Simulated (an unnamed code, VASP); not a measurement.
The cost of calculations on CuTlF2

The system is a crystal of composition CuTlF2. A relaxation of cell and atoms at the r²SCAN+rVV10 level (4 atoms, 6×6×6 k mesh) needed 5.6 min in the unnamed code, on 2 threads of an Intel Xeon at 2.5 GHz (Skylake/Cascade Lake).

Starting cell: 4 atoms, space group R-3m, edges of 6.730 Å, angles of 35.6°, 23.10 Å³ per atom. Relaxation of cell and atoms, computed with the unnamed code. Settings: plane waves to 500 eV with PAW; a 6×6×6 k mesh; no spin polarisation. r²SCAN+rVV10 took 5.6 min on 2 threads of an Intel Xeon at 2.5 GHz (Skylake/Cascade Lake). Result: relaxed volume 21.13 Å³/atom, gap 2.31 eV.

The cell is the same as at the start above. Single point with forces and stress, run with VASP 6.6.1. Settings: plane waves to 600 eV with PAW (Cu, F, Tl_d); an 8×8×8 k mesh; no spin polarisation; PBEsol. Result: gap 2.33 eV, pressure 0.2 GPa, largest force 0.163 eV/Å.

The r²SCAN+rVV10 run was launched with:
    dft run input.yaml --threads 2 --pin off --max-ram 2211MiB --backend cpu --events-out ev --progress --plain --runs-dir out

Times are wall-clock times, each measured once on a host shared with other jobs, which makes it rough. The times of the unnamed code are those of a development build of December 2026. Gaps are read on the k mesh, which can miss the band edges. Results belong to these settings; their convergence is not shown here.
